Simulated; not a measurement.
# Timings for Si2TeClF: HF and r²SCAN

Si2TeClF has 5 atoms, and is taken here as neutral and with spin multiplicity 1. A run at the r²SCAN-D4/def2-SVP level (94 basis functions) took 3.6 s, on 1 thread of an AMD EPYC 7R43 (Zen 3).

Neighbour distances: Te–Cl 2.72 Å, Si–Te 2.64 Å, Te–F 2.06 Å, Si–Si 2.34 Å. Single points, computed with an electronic-structure code. Each one ran with 1 thread of an AMD EPYC 7R43 (Zen 3).

| Method | Basis | Energy (hartree) | HOMO–LUMO gap (eV) | Wall time | Notes |
| --- | --- | --- | --- | --- | --- |
| r²SCAN-D4 | def2-SVP (94 functions) | −1406.60415 | 1.54 | 3.6 s | no search from other starts; core potential |
| HF | STO-3G (59 functions) | −7670.86877 | – | 1.3 s |  |

No cost ratio is given, since the runs differ in settings.

The r²SCAN-D4/def2-SVP run was launched with `dft run input.yaml --threads 1 --pin off --max-ram 2610MiB --events-out events.jsonl --progress --plain --runs-dir runs`.

Each time is the wall time of a single run on a host shared with other jobs, which makes it rough. The program was a development build of December 2026, and later builds may differ in speed. Unless noted, its times include a search for a lower state from other starts. The results hold for the settings shown, and need not be converged.
